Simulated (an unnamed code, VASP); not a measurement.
# BaPbSe3 at 2 levels of theory: results, times and hardware

The system is a crystal of composition BaPbSe3. A relaxation of cell and atoms at the r²SCAN level (5 atoms, 4×4×4 k mesh) needed 7.2 min in VASP, with 1 MPI rank on an AMD EPYC (Zen 5).

Starting cell: 5 atoms, space group Pm-3m, edges of 5.442 Å, angles of 90°, 32.24 Å³ per atom. Relaxation of cell and atoms, computed with VASP 6.6.1. Settings: plane waves to 550 eV with PAW (Ba_sv, Pb_d, Se); a 4×4×4 k mesh; no spin polarisation. r²SCAN took 7.2 min with 1 MPI rank on an AMD EPYC (Zen 5). Result: relaxed volume 32.90 Å³/atom, no gap.

The time of r²SCAN includes a first relaxation with PBE, which took 83 s.

Starting cell: 5 atoms, space group Pm-3m, edges of 5.183 Å, angles of 90°, 27.85 Å³ per atom. Relaxation of cell and atoms, computed with the unnamed code. Settings: plane waves to 420 eV with PAW; a 4×4×4 k mesh; no spin polarisation; PBE. Result: relaxed volume 38.75 Å³/atom, no gap.

Each step of the r²SCAN run was launched with `mpirun -np 1 vasp_std > vasp.out`.

Times are wall-clock times, each measured once on a shared host, where other jobs can slow it. Results belong to these settings; their convergence is not shown here.
